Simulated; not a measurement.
# Timings for C2H5ClOSi: PBE, CCSD(T) and more

C2H5ClOSi (SMILES OC=C[SiH2]Cl) has 10 atoms, and is taken here as neutral and with spin multiplicity 1. A run at the CCSD(T)/def2-TZVPP level (247 basis functions) finished in 2.1 min, on 4 threads of an Arm Neoverse V2.

Neighbour distances include: Si–Cl 2.07 Å, Si–C 1.83 Å, C–O 1.35 Å, C–C 1.33 Å. Single points, run with an electronic-structure code. Each one ran with 4 threads of an Arm Neoverse V2.

| Method | Basis | Energy (hartree) | Correlation energy (hartree) | HOMO–LUMO gap (eV) | Dipole (D) | Wall time | Notes |
| --- | --- | --- | --- | --- | --- | --- | --- |
| PBE-D4 | def2-TZVPP (247 functions) | −903.74030 | – | 4.87 | 3.46 | 2.2 s | also forces |
| r²SCAN-D4 | def2-TZVPP (247 functions) | −904.11787 | – | 5.32 | 3.52 | 4.5 s | also forces |
| PBE0-D4 | def2-TZVPP (247 functions) | −903.81351 | – | 7.01 | – | 2.9 s |  |
| ωB97M-V | def2-TZVPP (247 functions) | −904.15261 | – | 11.25 | 3.43 | 11 s | also forces |
| ωB97X-V | def2-TZVPP (247 functions) | −904.09353 | – | 11.49 | – | 7.0 s |  |
| B2PLYP | def2-TZVPP (247 functions) | −903.88581 | – | – | – | 5.0 s | 13 frozen orbitals |
| MP2 | def2-QZVPP (461 functions) | −903.03329 | −0.93781 | – | – | 19 s | 13 frozen orbitals |
| CCSD(T) | def2-TZVPP (247 functions) | −903.01944 | −0.95301 | – | – | 2.1 min | 13 frozen orbitals |

With matching settings and hardware, r²SCAN-D4/def2-TZVPP took about 2.0 times as long as PBE-D4/def2-TZVPP, and ωB97M-V/def2-TZVPP about 4.7 times. No ratio to PBE-D4/def2-TZVPP is drawn for the other higher levels, since the runs differ in settings.

Neighbour distances at the start include: Si–Cl 2.10 Å, Si–C 1.85 Å, C–O 1.35 Å, C–C 1.35 Å. Geometry optimisations, run with an electronic-structure code.

| Method | Basis | Energy (hartree) | Dipole (D) | Wall time | Hardware |
| --- | --- | --- | --- | --- | --- |
| r²SCAN-D4 | def2-SVP (103 functions) | −903.67395 | 3.78 | 81 s | 1 thread, Intel Xeon at 2.7 GHz |
| PBE0-D4 | def2-TZVP (197 functions) | −903.81072 | 3.51 | 30 s | 4 threads, Arm Neoverse V2 |

No ratio is drawn from the two times, since the runs differ in hardware and settings.

The CCSD(T)/def2-TZVPP run was launched with `dft run in.yaml --threads 4 --pin off --events-out ev --progress --plain --max-ram 10444MiB`.

Times are wall-clock times, each measured once on a shared host, where other jobs can slow it. The program was a development build of December 2026, and later builds may differ in speed. Unless noted, its times include a search for a lower state from other starts. The results hold for the settings shown, and need not be converged.
